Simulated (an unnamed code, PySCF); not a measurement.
What PBE cost for C2H8BNO2

C2H8BNO2 (SMILES CC(N)B(O)O) has 14 atoms, and is taken here as neutral and with spin multiplicity 1.

Neighbour distances include: C–N 1.46 Å, B–O 1.36 to 1.37 Å, C–C 1.53 Å, B–C 1.59 Å. NMR calculations, run with PySCF 2.14.0 (with in-house routines). Settings: pcSseg-1 (142 functions); density fitting. Hardware for each run: 1 thread of an Arm Neoverse V1.

Method    Mean C shielding (ppm)  Mean H shielding (ppm)  HOMO–LUMO gap (eV)  Wall time
KT2       153.3                   29.60                   4.89                20 s
PBE       149.7                   29.58                   4.79                19 s
B3LYP     149.4                   29.77                   6.61                14 s
PBE0      156.0                   29.66                   7.23                9.8 s
mPW1PW91  155.1                   29.71                   7.26                10 s

On like hardware and at like settings, B3LYP took about 0.75 times as long as PBE. A ratio under one can come from fewer iterations or a quieter host. No ratio to PBE is drawn for PBE0 or mPW1PW91, because of possibly different loads on the hosts.

Another geometry was used too. Neighbour distances include: C–N 1.49 Å, B–O 1.37 Å, C–C 1.53 Å, B–C 1.60 Å. Single points, computed with the unnamed code. Hardware for each run: 2 threads of an Intel Xeon at 2.7 GHz.

Method   Basis                       Energy (hartree)  Correlation energy (hartree)  Notes
MP2      def2-TZVPP (298 functions)  −310.64493        −1.14858                      6 frozen orbitals
CCSD(T)  def2-SVP (124 functions)    −310.13077        −0.99571                      6 frozen orbitals

Another geometry was used too. Neighbour distances include: C–N 1.47 Å, B–O 1.35 to 1.36 Å, C–C 1.53 Å, B–C 1.61 Å. Single point, computed with the unnamed code. Settings: def2-SVP (124 functions); no search from other starts. r²SCAN-D4 result: energy −310.78857 hartree.

The CCSD(T)/def2-SVP run was launched with:
    dft run input.yaml --threads 2 --pin off --max-ram 4350MiB --events-out events.jsonl --progress --plain --runs-dir runs

Each time is the wall time of a single run on a shared host, where other jobs can slow it. The unnamed code was a development build of December 2026. The results hold for the settings shown, and need not be converged.
